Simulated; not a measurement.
# Timings for CdZn5Se6: PBE and r²SCAN

The system is a crystal of composition CdZn5Se6. A run at the r²SCAN level (12 atoms, 8×8×2 k mesh) needed 92 s, on 4 threads of an Intel Xeon 6975P-C (Granite Rapids). Every run below took under five minutes.

Cell: 12 atoms, space group P-4m2, edges of 4.097, 4.097 and 17.517 Å, angles of 90°, 24.51 Å³ per atom. Single points with forces and stress, run with an electronic-structure code. Settings: no spin polarisation. Hardware for each run: 4 threads of an Intel Xeon 6975P-C (Granite Rapids).
- PBE (plane waves to 420 eV with PAW; 4×4×1 mesh): 2.3 s; gap 0.96 eV, pressure 0.1 GPa, largest force 0.010 eV/Å
- r²SCAN (plane waves to 500 eV with PAW; 8×8×2 mesh; also bands on a path, DOS, populations and fields on a grid): 92 s; gap 1.50 eV, pressure −2.0 GPa, largest force 0.031 eV/Å

No cost ratio is given, since the runs differ in settings.

The r²SCAN run was launched with `dft run input.yaml --threads 4 --pin off --max-ram 8192MiB --backend cpu --events-out ev --progress --plain --runs-dir out`.

Each time is the wall time of a single run on a shared host, where other jobs can slow it. The program was a development build of December 2026, and later builds may differ in speed. Gaps are read on the k mesh, which can miss the band edges. The results hold for the settings shown, and need not be converged.
